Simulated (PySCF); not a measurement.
# What RPA@PBE and G₀W₀@PBE0 cost for PF3

The system is PF3 in a periodic box. A run at the G₀W₀@PBE0 level (4 atoms, 1×1×1 k mesh) took 25 s in PySCF, on 2 threads of an Intel Xeon Platinum 8488C (Sapphire Rapids), building on an earlier run. Every run below took under a minute.

Cell: 4 atoms, edges of 11.000 Å, angles of 90°. Single points, computed with PySCF 2.14.0. Settings: Gaussian basis pob-tzvp-rev2 (all-electron); a 1×1×1 k mesh; no spin polarisation; integrals read from an earlier run. Each run used 2 threads of an Intel Xeon Platinum 8488C (Sapphire Rapids).

| Method | Gap (eV) | Correlation energy (eV/atom) | Wall time | Notes |
| --- | --- | --- | --- | --- |
| RPA@PBE | – | −7.073 | 23 s | 8 frozen bands; time includes a second solve with a finite-size correction |
| G₀W₀@PBE0 | 15.05 | – | 25 s | 8 frozen bands |

No ratio is drawn from the two times, because of a start from an earlier run. The 15.05 eV of G₀W₀@PBE0 is a quasiparticle gap; its starting point has 9.71 eV.

The G₀W₀@PBE0 run was launched with `OMP_NUM_THREADS=2 python -u run.py > log`.

Each time is the wall time of a single run on a shared host, where other jobs can slow it. Gaps lie between the cell's highest filled and lowest empty level on the k mesh. Results belong to these settings; their convergence is not shown here.
